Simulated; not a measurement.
# How long does HSE06 take for TiW16Se36?

The system is a supercell of composition TiW16Se36 with a charge of −4 per cell. A run at the HSE06 level (53 atoms, 1×1×1 shifted k mesh) needed 33 s, on one NVIDIA H100 GPU and 2 threads of an AMD EPYC 7R13 (Zen 3).

Cell: 53 atoms, edges of 9.750, 9.750 and 12.826 Å, angles of 90°, 90° and 120°, 19.92 Å³ per atom. Single points with forces, computed with an electronic-structure code. Settings: a 1×1×1 shifted k mesh; no spin polarisation. Each one ran with one NVIDIA H100 GPU and 2 threads of an AMD EPYC 7R13 (Zen 3).

| Method | Basis | Gap (eV) | Largest force (eV/Å) | Wall time |
| --- | --- | --- | --- | --- |
| LDA | PAW (an earlier set), 420 eV | 0.29 | 0.505 | 8.5 s |
| PBEsol | PAW (an earlier set), 420 eV | 0.29 | 0.282 | 8.8 s |
| r²SCAN | PAW (an earlier set), 500 eV | 0.37 | 0.408 | 7.5 s |
| HSE06 | PAW (an earlier set), 420 eV | – | 0.607 | 33 s |

No ratio to LDA is drawn for r²SCAN or HSE06, because of different settings or a GPU on a shared host. At one k point in this cell, the results of HSE06 may be off.

Each time is the wall time of a single run on a shared host, where other jobs can slow it. Other jobs may have used the GPU too. The program was a development build of December 2026, and later builds may differ in speed. Gaps lie between the cell's highest filled and lowest empty level on the k mesh. The 1×1×1 mesh is coarse, and a denser one would cost more. The results hold for the settings shown, and need not be converged.
